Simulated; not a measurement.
# The cost of calculations on Ge2Sb

Ge2Sb has 3 atoms, and is taken here as neutral and with spin multiplicity 2. A run at the CCSD(T)/def2-SVP level (90 basis functions) needed 8.5 s, on 4 threads of an Arm Neoverse V1, building on an earlier run.

Neighbour distances: Ge–Sb 2.54 to 2.55 Å, Ge–Ge 2.58 Å. Single points, computed with an electronic-structure code. Settings: unrestricted; no search from other starts. Each one ran with 4 threads of an Arm Neoverse V1.

| Method | Basis | Energy (hartree) | Correlation energy (hartree) | Wall time | Notes |
| --- | --- | --- | --- | --- | --- |
| PBE-D4 | def2-TZVP (146 functions) | −4393.66310 | – | 3.1 s | core potential; started from an earlier run; also forces |
| B97M-V | def2-TZVP (146 functions) | −4393.48154 | – | 11 s | core potential; started from an earlier run |
| r²SCAN-D4 | def2-TZVP (146 functions) | −4394.35433 | – | 8.5 s | core potential; started from an earlier run |
| HF | STO-3G (63 functions) | −10354.82524 | – | 1.0 s |  |
| BHLYP-D4 | def2-TZVP (146 functions) | −4394.17740 | – | 6.0 s | core potential; started from an earlier run |
| HSE06-D4 | def2-TZVP (146 functions) | −4393.76769 | – | 5.0 s | core potential; started from an earlier run |
| PBE0-D4 | def2-TZVP (146 functions) | −4393.76715 | – | 5.5 s | core potential; started from an earlier run |
| PBE-QIDH | def2-TZVP (146 functions) | −4392.89337 | – | 9.0 s | 22 frozen orbitals; core potential; started from an earlier run |
| MP2 | def2-TZVP (146 functions) | −4390.78899 | −0.78046 | 4.7 s | 22 frozen orbitals; core potential; started from an earlier run |
| RPA@PBE | def2-TZVP (146 functions) | −4391.06643 | −1.11968 | 5.0 s | 22 frozen orbitals; core potential; started from an earlier run |
| CCSD(T) | def2-SVP (90 functions) | −4390.01728 | −0.54500 | 8.5 s | 22 frozen orbitals; core potential; started from an earlier run |

No ratio to PBE-D4/def2-TZVP is drawn for the higher levels, since the runs differ in settings. ⟨S²⟩ of the unrestricted determinant reaches 1.11, against 0.75 for a pure spin state.

The CCSD(T)/def2-SVP run was launched with `dft run in.yaml --threads 4 --pin off --events-out ev --progress --plain --max-ram 3916MiB`.

Times are wall-clock times, each measured once on a host shared with other jobs, which makes it rough. The times of the program are those of a development build of December 2026. Results belong to these settings; their convergence is not shown here.
